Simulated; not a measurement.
# Timings for ZnB31As32: PBEsol and HSE06

The system is a supercell of composition ZnB31As32 with a charge of −1 per cell. A run at the HSE06 level (64 atoms, 1×1×1 shifted k mesh) needed 17 s, on one NVIDIA GB200 GPU and 8 threads of an Arm Neoverse V2. Every run below took under a minute.

Cell: 64 atoms, edges of 9.536 Å, angles of 90°, 13.55 Å³ per atom. Single point with forces, populations and analysis of states, computed with an electronic-structure code. Settings: plane waves to 420 eV with PAW; a 1×1×1 shifted k mesh; no spin polarisation; symmetry off. HSE06 took 17 s on one NVIDIA GB200 GPU and 8 threads of an Arm Neoverse V2. Result: largest force 0.130 eV/Å.

At one k point in this cell, the results of HSE06 may be off.

Starting cell: 64 atoms, edges of 9.536 Å, angles of 90°, 13.55 Å³ per atom. Its atoms' positions may differ from those above. Relaxation of the atoms, computed with an electronic-structure code. Further output: populations. Settings: plane waves to 420 eV with PAW; a 1×1×1 shifted k mesh; no spin polarisation; symmetry off. PBEsol took 3.1 s on one NVIDIA GB200 GPU and 8 threads of an Arm Neoverse V2. Result: gap 1.67 eV.

The HSE06 run was launched with `dft run in.yaml --threads 8 --pin off --max-ram 118750MiB --runs-dir r --events-out ev --progress --plain --backend cuda --devices 0, --max-vram 170GiB`.

Each time is the wall time of a single run on a shared host, where other jobs can slow it. Other jobs may have used the GPU too. The program was a development build of December 2026, and later builds may differ in speed. Gaps lie between the cell's highest filled and lowest empty level on the k mesh. The results hold for the settings shown, and need not be converged.
